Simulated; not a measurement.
# The cost of calculations on CH7BGaN

CH7BGaN has 11 atoms, and is taken here as neutral and with spin multiplicity 1. A run at the CCSD(T)/def2-SVP level (109 basis functions) finished in 6.0 s, on 2 threads of an Intel Xeon 6975P-C (Granite Rapids). Every run below took under ten seconds.

Neighbour distances include: Ga–N 2.17 Å, Ga–B 2.33 Å, B–N 1.57 Å, B–C 1.60 Å. Single points, computed with an electronic-structure code. Each one ran with 2 threads of an Intel Xeon 6975P-C (Granite Rapids).

| Method | Basis | Energy (hartree) | Correlation energy (hartree) | Wall time | Notes |
| --- | --- | --- | --- | --- | --- |
| MP2 | def2-TZVPP (239 functions) | −2045.14221 | −0.73998 | 3.9 s | 12 frozen orbitals |
| CCSD(T) | def2-SVP (109 functions) | −2044.70844 | −0.69014 | 6.0 s | 12 frozen orbitals |

No ratio is drawn from the two times, since the runs differ in settings.

The CCSD(T)/def2-SVP run was launched with `dft run input.yaml --threads 2 --pin off --max-ram 4350MiB --events-out events.jsonl --progress --plain --runs-dir runs`.

Times are wall-clock times, each measured once on a shared host, where other jobs can slow it. The program was a development build of December 2026, and later builds may differ in speed. Unless noted, its times include a search for a lower state from other starts. The results hold for the settings shown, and need not be converged.
